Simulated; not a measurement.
# BHSeSO: results and run times by method

BHSeSO (SMILES S=BO[SeH]) has 5 atoms, and is taken here as neutral and with spin multiplicity 1. A run at the CCSD(T)/def2-TZVPP level (166 basis functions) finished in 54 s, on 2 threads of an Arm Neoverse V2. Every run below took under a minute.

Neighbour distances: Se–O 1.83 Å, B–S 1.62 Å, B–O 1.31 Å, Se–H 1.47 Å. Single points, run with an electronic-structure code. Settings: def2-TZVPP (166 functions). Hardware for each run: 2 threads of an Arm Neoverse V2.
- PBE-D4: 1.9 s; energy −2899.87310 hartree
- r²SCAN-D4: 4.6 s; energy −2900.42310 hartree
- B3LYP-D4: 3.0 s; energy −2900.57829 hartree
- PBE0-D4: 2.9 s; energy −2899.97737 hartree, HOMO–LUMO gap 4.95 eV
- ωB97M-V: 9.5 s; energy −2900.33140 hartree
- CCSD(T) (16 frozen orbitals): 54 s; energy −2898.41147 hartree, correlation energy −0.81148 hartree

At the same numerical settings on the same kind of machine, r²SCAN-D4 took about 2.5 times as long as PBE-D4, ωB97M-V about 5.1 times and CCSD(T) about 29 times.

The CCSD(T) run was launched with `dft run in.yaml --threads 2 --pin off --events-out ev --progress --plain --max-ram 4352MiB`.

Times are wall-clock times, each measured once on a shared host, where other jobs can slow it. The program was a development build of December 2026, and later builds may differ in speed. Unless noted, its times include a search for a lower state from other starts. The results hold for the settings shown, and need not be converged.
